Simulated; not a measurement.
# Timings for C4H6Te: revPBE and CCSD(T)

C4H6Te has 11 atoms, and is taken here as neutral and with spin multiplicity 3, which need not be its ground state. A run at the CCSD(T)/def2-mTZVP level (130 basis functions) took 1.8 min, on 4 threads of an Arm Neoverse V2. Every run below took under five minutes.

Neighbour distances: C–Te 2.12 to 2.63 Å, C–C 1.33 to 1.49 Å, C–H 1.09 Å. Single points, computed with an electronic-structure code. Hardware for each run: 4 threads of an Arm Neoverse V2.

| Method | Basis | Energy (hartree) | Correlation energy (hartree) | Dipole (D) | Wall time | Notes |
| --- | --- | --- | --- | --- | --- | --- |
| revPBE | STO-3G (53 functions) | −6825.06959 | – | 1.11 | 1.3 s | unrestricted; scalar-relativistic; also forces |
| CCSD(T) | def2-mTZVP (130 functions) | −422.62069 | −0.76456 | – | 1.8 min | 8 frozen orbitals; restricted open-shell; core potential |

No cost ratio is given, since the runs differ in settings.

The CCSD(T)/def2-mTZVP run was launched with `dft run in.yaml --threads 4 --pin off --events-out ev --progress --plain --max-ram 10444MiB`.

Each time is the wall time of a single run on a host shared with other jobs, which makes it rough. The program was a development build of December 2026, and later builds may differ in speed. Unless noted, its times include a search for a lower state from other starts. The results hold for the settings shown, and need not be converged.
